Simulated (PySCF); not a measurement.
# What OLYP and PBE0 cost for C6H9NS

C6H9NS (SMILES CCCc1cnsc1) has 17 atoms, and is taken here as neutral and with spin multiplicity 1. An NMR calculation at the PBE0/pcSseg-1 level (188 basis functions) finished in 32 s in PySCF, on 1 thread of an Arm Neoverse V2.

Neighbour distances include: N–S 1.63 Å, C–S 1.71 Å, C–N 1.30 Å, C–C 1.37 to 1.53 Å. NMR calculations, computed with PySCF 2.14.0 (with in-house routines). Settings: density fitting. Each one ran with 1 thread of an Arm Neoverse V2.
- OLYP (6-311G**, 206 functions; also field gradients and a triplet excitation): 42 s; mean C shielding 101.2 ppm, mean H shielding 28.91 ppm, HOMO–LUMO gap 4.63 eV
- PBE0 (pcSseg-1, 188 functions; also field gradients and fields on a grid): 32 s; mean C shielding 96.2 ppm, mean H shielding 28.54 ppm, HOMO–LUMO gap 6.51 eV
- X3LYP (pcSseg-1, 188 functions): 23 s; mean C shielding 90.1 ppm, mean H shielding 28.64 ppm, HOMO–LUMO gap 6.23 eV

No ratio to OLYP/6-311G** is drawn for PBE0/pcSseg-1 or X3LYP/pcSseg-1, since the runs differ in settings.

Times are wall-clock times, each measured once on a shared host, where other jobs can slow it. Results belong to these settings; their convergence is not shown here.
